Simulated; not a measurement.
How long does CCSD(T) take for CH8BNSSi?

CH8BNSSi has 13 atoms, and is taken here as neutral and with spin multiplicity 1. A run at the CCSD(T)/def2-TZVPP level (289 basis functions) took 2.2 min, on 4 threads of an Intel Xeon Platinum 8488C (Sapphire Rapids). Every run below took under five minutes.

Neighbour distances include: Si–S 2.18 Å, C–S 1.85 Å, B–S 2.06 Å, Si–N 1.70 Å. Single points, computed with an electronic-structure code. Each run used 4 threads of an Intel Xeon Platinum 8488C (Sapphire Rapids).

Method        Basis                       Energy (hartree)  Correlation energy (hartree)  HOMO–LUMO gap (eV)  Dipole (D)  Wall time  Notes
BLYP-D4       def2-TZVPP (289 functions)  −810.26709        –                             5.30                –           2.0 s
revPBE-D4     def2-TZVPP (289 functions)  −810.17808        –                             5.36                –           1.9 s
B97M-V        def2-TZVPP (289 functions)  −810.14554        –                             5.90                –           6.5 s
r²SCAN-D4     def2-TZVPP (289 functions)  −810.19296        –                             5.89                3.40        3.9 s      also forces
CAM-B3LYP-D4  def2-TZVPP (289 functions)  −810.27243        –                             9.78                –           3.4 s
HSE06-D4      def2-TZVPP (289 functions)  −809.89243        –                             6.72                –           3.5 s
PBE0-D4       def2-TZVPP (289 functions)  −809.91471        –                             7.49                –           3.1 s
PBE-QIDH      def2-TZVPP (289 functions)  −809.71993        –                             –                   –           6.0 s      13 frozen orbitals
MP2           def2-QZVPP (551 functions)  −809.12209        −0.86752                      –                   –           24 s       13 frozen orbitals
RPA@PBE       def2-TZVPP (289 functions)  −809.55528        −1.38821                      –                   –           4.8 s      13 frozen orbitals
CCSD(T)       def2-TZVPP (289 functions)  −809.13076        −0.90263                      –                   –           2.2 min    13 frozen orbitals

On like hardware and at like settings, PBE-QIDH/def2-TZVPP took about 3.0 times as long as BLYP-D4/def2-TZVPP, RPA@PBE/def2-TZVPP about 2.4 times and CCSD(T)/def2-TZVPP about 65 times. No ratio to BLYP-D4/def2-TZVPP is drawn for r²SCAN-D4/def2-TZVPP or MP2/def2-QZVPP, since the runs differ in settings.

The CCSD(T)/def2-TZVPP run was launched with:
    dft run in.yaml --threads 4 --pin off --events-out ev --progress --plain --max-ram 10444MiB

Times are wall-clock times, each measured once on a shared host, where other jobs can slow it. The times of the program are those of a development build of December 2026. Unless noted, its times include a search for a lower state from other starts. The results hold for the settings shown, and need not be converged.
